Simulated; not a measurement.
# TeF4 at 3 levels of theory: results, times and hardware

The system is a crystal of composition TeF4. A run at the HSE06 level (5 atoms, 4×4×4 k mesh) needed 2.4 min, on 1 thread of an Intel Xeon 6975P-C (Granite Rapids). Every run below took under five minutes.

Cell: 5 atoms, space group I-43m, edges of 4.819 Å, angles of 109.5°, 17.23 Å³ per atom. Single points, computed with an electronic-structure code. Settings: plane waves to 420 eV with PAW; no spin polarisation. Each run used 1 thread of an Intel Xeon 6975P-C (Granite Rapids).

| Method | k mesh | Gap (eV) | Pressure (GPa) | Largest force (eV/Å) | Wall time | Notes |
| --- | --- | --- | --- | --- | --- | --- |
| LDA | 6×6×6 | 2.62 | −5.8 | 0.376 | 33 s | also forces, stress, bands on a path, DOS, Bader charges and populations |
| PBE | 6×6×6 | 2.68 | – | – | 3.7 s | started from an earlier run; also analysis of states |
| HSE06 | 4×4×4 | 3.64 | −3.7 | 0.489 | 2.4 min | also forces, stress, bands on a path, DOS, populations and fields on a grid |

No ratio to PBE is drawn for HSE06, since the runs differ in settings.

The HSE06 run was launched with `dft run input.yaml --threads 1 --pin off --max-ram 2560MiB --backend cpu --events-out ev --progress --plain --runs-dir out`.

Times are wall-clock times, each measured once on a host shared with other jobs, which makes it rough. The program was a development build of December 2026, and later builds may differ in speed. Gaps are read on the k mesh, which can miss the band edges. Results belong to these settings; their convergence is not shown here.
